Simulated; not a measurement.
# How long does CCSD(T) take for C5H6BCl?

C5H6BCl (SMILES BC1=C(Cl)CC=C1) has 13 atoms, and is taken here as neutral and with spin multiplicity 1. A run at the CCSD(T)/def2-SVP level (132 basis functions) took 30 s, on 2 threads of an Arm Neoverse V2. Every run below took under a minute.

Neighbour distances include: C–Cl 1.71 Å, C–C 1.35 to 1.50 Å, B–C 1.53 Å, C–H 1.09 to 1.11 Å. Single points, run with an electronic-structure code. Hardware for each run: 2 threads of an Arm Neoverse V2.
- MP2 (def2-TZVPP, 312 functions; 11 frozen orbitals): 14 s; energy −678.13739 hartree, correlation energy −1.08221 hartree
- CCSD(T) (def2-SVP, 132 functions; 11 frozen orbitals): 30 s; energy −677.62676 hartree, correlation energy −0.96706 hartree

No cost ratio is given, since the runs differ in settings.

Another geometry was used too. Neighbour distances include: C–Cl 1.70 Å, C–C 1.34 to 1.49 Å, B–C 1.53 Å, C–H 1.07 to 1.09 Å. Single point, computed with an electronic-structure code. Settings: def2-SVP (132 functions); no search from other starts. r²SCAN-D4 took 2.8 s on 2 threads of an Arm Neoverse V2. Result: energy −678.67016 hartree, HOMO–LUMO gap 2.92 eV.

The CCSD(T)/def2-SVP run was launched with `dft run input.yaml --threads 2 --pin off --max-ram 5220MiB --events-out events.jsonl --progress --plain --runs-dir runs`.

Each time is the wall time of a single run on a host shared with other jobs, which makes it rough. The times of the program are those of a development build of December 2026. Unless noted, its times include a search for a lower state from other starts. The results hold for the settings shown, and need not be converged.
